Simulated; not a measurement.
# C3H4FNOSi: results and run times by method

C3H4FNOSi (SMILES Fc1ncc([SiH3])o1) has 11 atoms, and is taken here as neutral and with spin multiplicity 3, which need not be its ground state. A run at the PBE0/def2-SVPD level (182 basis functions) finished in 6.3 s, on 2 threads of an Intel Xeon 6975P-C (Granite Rapids). Every run below took under ten seconds.

Neighbour distances include: Si–C 1.87 Å, C–F 1.30 Å, C–O 1.33 to 1.40 Å, C–N 1.29 to 1.39 Å. Single point, computed with an electronic-structure code. Settings: def2-SVPD (182 functions); unrestricted. PBE0 took 6.3 s on 2 threads of an Intel Xeon 6975P-C (Granite Rapids). Result: energy −635.04048 hartree.

Another geometry was used too. Neighbour distances include: Si–C 1.88 Å, C–F 1.31 Å, C–O 1.33 to 1.37 Å, C–N 1.28 to 1.37 Å. Single point, computed with an electronic-structure code. Settings: def2-SVP (122 functions); unrestricted; no search from other starts. r²SCAN-D4 took 3.3 s on 2 threads of an Intel Xeon 6975P-C (Granite Rapids). Result: energy −635.30708 hartree.

The PBE0/def2-SVPD run was launched with `dft run input.yaml --threads 2 --pin off --max-ram 5220MiB --events-out events.jsonl --progress --plain --runs-dir runs`.

Times are wall-clock times, each measured once on a host shared with other jobs, which makes it rough. The times of the program are those of a development build of December 2026. Unless noted, its times include a search for a lower state from other starts. Results belong to these settings; their convergence is not shown here.
